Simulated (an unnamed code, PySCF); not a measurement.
# How long does CCSD(T) take for CH2Br?

CH2Br (SMILES [CH2]Br) has 4 atoms, and is taken here as neutral and with spin multiplicity 2. A run at the CCSD(T)/def2-QZVPP level (196 basis functions) finished in 2.8 min in the unnamed code, on 2 threads of an Intel Xeon at 2.5 GHz (Skylake/Cascade Lake).

Neighbour distances: C–Br 1.84 Å, C–H 1.08 Å. Single points, computed with the unnamed code. Settings: unrestricted. Each run used 2 threads of an Intel Xeon at 2.5 GHz (Skylake/Cascade Lake).

| Method | Basis | Energy (hartree) | Correlation energy (hartree) | Wall time | Notes |
| --- | --- | --- | --- | --- | --- |
| LDA | def2-TZVPP | −2609.46809 | – | 1.6 s |  |
| PBE-D4 | def2-TZVPP | −2612.97196 | – | 2.4 s |  |
| r²SCAN-D4 | def2-TZVPP | −2613.37541 | – | 4.6 s |  |
| B3LYP-D4 | def2-TZVPP | −2613.44710 | – | 3.4 s |  |
| PBE0-D4 | def2-SVP (56 functions) | −2612.70883 | – | 2.1 s |  |
| ωB97M-V | def2-TZVPP | −2613.24174 | – | 8.8 s |  |
| B2PLYP | def2-TZVPP | −2612.99032 | – | 5.0 s | 10 frozen orbitals |
| CCSD(T) | def2-TZVPP | −2611.87221 | −0.45963 | 19 s | 10 frozen orbitals |
| CCSD(T) | def2-QZVPP (196 functions) | −2612.23124 | −0.76722 | 2.8 min | 10 frozen orbitals |

No ratio to PBE-D4/def2-TZVPP is drawn for the higher levels, because of different settings or searches for a lower state.

Another geometry was used too. Neighbour distances: C–Br 1.84 Å, C–H 1.09 Å. Single points, run with PySCF 2.14.0 (with in-house routines). Settings: def2-TZVP (91 functions); unrestricted; density fitting. Hardware for each run: 1 thread of an Arm Neoverse V1.

| Method | Energy (hartree) | Dipole (D) |
| --- | --- | --- |
| PBE-D3(BJ) | −2612.97147 | 0.82 |
| r²SCAN-D3(BJ) | −2613.37438 | 1.04 |
| HF | −2611.41123 | 1.41 |
| B3LYP-D3(BJ) | −2613.44680 | 0.93 |

No ratio to PBE-D3(BJ) is drawn for r²SCAN-D3(BJ) or B3LYP-D3(BJ), because of different settings or a very short run.

Neighbour distances at the start: C–Br 1.85 Å, C–H 1.10 Å. Geometry optimisation, run with the unnamed code. Settings: def2-TZVP; unrestricted. MP2 took 29 s on 1 thread of an Arm Neoverse V2. Result: energy −2611.82918 hartree, correlation energy −0.41739 hartree.

The CCSD(T)/def2-QZVPP run was launched with `dft run input.yaml --threads 2 --pin off --max-ram 5120MiB --backend cpu --events-out ev --progress --plain --runs-dir out`.

Times are wall-clock times, each measured once on a host shared with other jobs, which makes it rough. The times of the unnamed code are those of a development build of December 2026. Unless noted, its times include a search for a lower state from other starts. Results belong to these settings; their convergence is not shown here.
